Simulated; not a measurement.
# What PBEsol and HSE06 cost for Al32P31

The system is a supercell of composition Al32P31 with a charge of +2 per cell. A run at the HSE06 level (63 atoms, 1×1×1 shifted k mesh) finished in 18 s, on one NVIDIA GB200 GPU and 8 threads of an Arm Neoverse V2. Every run below took under a minute.

Cell: 63 atoms, edges of 10.940 Å, angles of 90°, 20.78 Å³ per atom. Single point with forces, populations and analysis of states, computed with an electronic-structure code. Settings: plane waves to 420 eV with PAW; a 1×1×1 shifted k mesh; spin-polarised; symmetry off. HSE06 took 18 s on one NVIDIA GB200 GPU and 8 threads of an Arm Neoverse V2. Result: largest force 0.060 eV/Å.

At one k point in this cell, the results of HSE06 may be off.

Starting cell: 63 atoms, edges of 10.940 Å, angles of 90°, 20.78 Å³ per atom. Its atoms' positions may differ from those above. Relaxation of the atoms, run with an electronic-structure code. Further output: populations. Settings: plane waves to 420 eV with PAW; a 1×1×1 shifted k mesh; spin-polarised; symmetry off. PBEsol took 4.4 s on one NVIDIA GB200 GPU and 8 threads of an Arm Neoverse V2. Result: gap 0.53 eV, net moment 1.00 μB.

The HSE06 run was launched with `dft run in.yaml --threads 8 --pin off --max-ram 118750MiB --runs-dir r --events-out ev --progress --plain --backend cuda --devices 0, --max-vram 170GiB`.

Each time is the wall time of a single run on a shared host, where other jobs can slow it. Other jobs may have used the GPU too. The times of the program are those of a development build of December 2026. With spin, its times can include a search for a lower state. Gaps lie between the cell's highest filled and lowest empty level on the k mesh. Results belong to these settings; their convergence is not shown here.
